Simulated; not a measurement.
# SiPH2O2 at 2 levels of theory: results, times and hardware

SiPH2O2 (SMILES O=[Si][PH2+][O-]) has 6 atoms, and is taken here as neutral and with spin multiplicity 2. A run at the r²SCAN-D4/def2-SVP level (74 basis functions) needed 7.2 s, on 1 thread of an AMD EPYC (Zen 3). Every run below took under ten seconds.

Neighbour distances: Si–P 2.29 Å, P–O 1.46 Å, Si–O 1.51 Å, P–H 1.40 Å. Single points, computed with an electronic-structure code. Settings: unrestricted. Hardware for each run: 1 thread of an AMD EPYC (Zen 3).
- r²SCAN-D4 (def2-SVP, 74 functions; no search from other starts): 7.2 s; energy −781.99579 hartree
- HF (STO-3G, 30 functions): 7.5 s; energy −771.16846 hartree

No ratio is drawn from the two times, since the runs differ in settings. ⟨S²⟩ of the unrestricted determinant reaches 1.22, against 0.75 for a pure spin state. A busy host probably lengthened the run of HF/STO-3G.

The r²SCAN-D4/def2-SVP run was launched with `dft run input.yaml --threads 1 --pin off --max-ram 2610MiB --events-out events.jsonl --progress --plain --runs-dir runs`.

Each time is the wall time of a single run on a shared host, where other jobs can slow it. The program was a development build of December 2026, and later builds may differ in speed. Unless noted, its times include a search for a lower state from other starts. The results hold for the settings shown, and need not be converged.
